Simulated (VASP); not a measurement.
Ni3Ge at 3 levels of theory: results, times and hardware

The system is a crystal of composition Ni3Ge. A relaxation of cell and atoms at the r²SCAN level (4 atoms, 12×12×12 k mesh) needed 24 min in VASP, with 1 MPI rank on a virtual AMD Turin.

Starting cell: 4 atoms, space group Pm-3m, edges of 3.530 Å, angles of 90°, 11.00 Å³ per atom. Relaxations of cell and atoms, run with VASP 6.6.1. Settings: no spin polarisation.

Method  Basis                   k mesh    Relaxed volume (Å³/atom)  Gap (eV)  Wall time  Hardware
LDA     PAW (Ge_d, Ni), 600 eV  12×12×12  10.63                     none      3.8 min    1 MPI rank, Intel Xeon
PBE     PAW (Ge_d, Ni), 600 eV  6×6×6     11.47                     none      50 s       1 MPI rank, AMD EPYC 9R14 (Zen 4)
r²SCAN  PAW (Ge_d, Ni), 660 eV  12×12×12  11.03                     none      24 min     1 MPI rank, virtual AMD Turin

No ratio to PBE is drawn for r²SCAN, since the runs differ in hardware and settings. The time of r²SCAN includes a first relaxation with PBE, which took 8.4 min. A busy host probably lengthened the run of r²SCAN.

Each step of the r²SCAN run was launched with:
    mpirun -np 1 vasp_std > vasp.out

Times are wall-clock times, each measured once on a host shared with other jobs, which makes it rough. Results belong to these settings; their convergence is not shown here.
